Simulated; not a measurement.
The cost of calculations on Cr5

Cr5 has 5 atoms, and is taken here with a charge of +1 and with spin multiplicity 10, which need not be its ground state. A run at the RPA@PBE/def2-TZVP level (225 basis functions) took 30 s, on 4 threads of an Arm Neoverse V2, building on an earlier run. Every run below took under five minutes.

Neighbour distances: Cr–Cr 2.58 to 3.01 Å. Single points, run with an electronic-structure code. Settings: unrestricted; no search from other starts. Each run used 4 threads of an Arm Neoverse V2.

Method      Basis                      Energy (hartree)  Correlation energy (hartree)  Wall time  Notes
PBE-D4      def2-TZVP (225 functions)  −5220.97173       –                             33 s       started from an earlier run; also forces
revPBE-D4   def2-TZVP (225 functions)  −5221.63675       –                             33 s       started from an earlier run
r²SCAN-D4   def2-TZVP (225 functions)  −5221.98474       –                             87 s       started from an earlier run
HF          STO-3G (90 functions)      −5161.46974       –                             27 s
HSE06-D4    def2-TZVP (225 functions)  −5220.99006       –                             59 s       started from an earlier run
PBE0-D4     def2-TZVP (225 functions)  −5221.02492       –                             48 s       started from an earlier run
r²SCAN0-D4  def2-TZVP (225 functions)  −5221.82344       –                             2.1 min    started from an earlier run
MP2         def2-TZVP (225 functions)  −5218.13734       −1.74208                      1.7 min    25 frozen orbitals; started from an earlier run
RPA@PBE     def2-TZVP (225 functions)  −5218.90887       −3.03596                      30 s       25 frozen orbitals; started from an earlier run

No ratio to PBE-D4/def2-TZVP is drawn for the higher levels, since the runs differ in settings. ⟨S²⟩ of the unrestricted determinant reaches 33.50, against 24.75 for a pure spin state.

The RPA@PBE/def2-TZVP run was launched with:
    dft run in.yaml --threads 4 --pin off --events-out ev --progress --plain --max-ram 4787MiB

Times are wall-clock times, each measured once on a shared host, where other jobs can slow it. The program was a development build of December 2026, and later builds may differ in speed. Results belong to these settings; their convergence is not shown here.
